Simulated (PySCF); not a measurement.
# Timings for C5H6F3N: PBE0 and B3LYP

C5H6F3N (SMILES [H]N=C(C=C)CC(F)(F)F) has 15 atoms, and is taken here as neutral and with spin multiplicity 1. A TDDFT calculation at the B3LYP/def2-SVPD level (237 basis functions) finished in 99 s in PySCF, on 1 thread of an Intel Xeon at 2.5 GHz. Every run below took under five minutes.

Neighbour distances include: C–F 1.34 Å, C–N 1.26 Å, C–C 1.33 to 1.52 Å, N–H 1.02 Å. NMR calculation, run with PySCF 2.14.0 (with in-house routines). Settings: pcSseg-1 (183 functions); density fitting. PBE0 took 36 s on 1 thread of an Arm Neoverse V1. Result: mean C shielding 60.6 ppm, mean H shielding 25.54 ppm, HOMO–LUMO gap 6.20 eV.

Another geometry was used too. Neighbour distances include: C–F 1.33 to 1.34 Å, C–N 1.27 Å, C–C 1.34 to 1.51 Å, N–H 1.03 Å. TDDFT calculation with polarisability, computed with PySCF 2.14.0 (with in-house routines). Settings: def2-SVPD (237 functions); density fitting; continuum solvent, dimethylsulfoxide. B3LYP (6 singlets) took 99 s on 1 thread of an Intel Xeon at 2.5 GHz. Result: lowest singlet excitation 4.71 eV, HOMO–LUMO gap 5.80 eV.

Each time is the wall time of a single run on a shared host, where other jobs can slow it. Results belong to these settings; their convergence is not shown here.
